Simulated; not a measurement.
# The cost of calculations on Fe2Pt

Fe2Pt has 3 atoms, and is taken here with a charge of +1 and with spin multiplicity 6, which need not be its ground state. A run at the PBE0-D4/def2-TZVP level (130 basis functions) finished in 15 s, on 4 threads of an Arm Neoverse V2, building on an earlier run. Every run below took under a minute.

Neighbour distances: Fe–Pt 2.36 to 2.41 Å, Fe–Fe 2.17 Å. Single points, computed with an electronic-structure code. Settings: def2-TZVP (130 functions); unrestricted; no search from other starts; core potential; started from an earlier run. Each one ran with 4 threads of an Arm Neoverse V2.
- PBE-D4: 7.5 s; energy −2646.11799 hartree
- r²SCAN-D4: 19 s; energy −2646.52389 hartree
- PBE0-D4: 15 s; energy −2646.02418 hartree

No ratio to PBE-D4 is drawn for r²SCAN-D4 or PBE0-D4, because of a start from an earlier run. ⟨S²⟩ of the unrestricted determinant reaches 9.89, against 8.75 for a pure spin state.

The PBE0-D4 run was launched with `dft run in.yaml --threads 4 --pin off --events-out ev --progress --plain --max-ram 3916MiB`.

Each time is the wall time of a single run on a host shared with other jobs, which makes it rough. The program was a development build of December 2026, and later builds may differ in speed. Results belong to these settings; their convergence is not shown here.
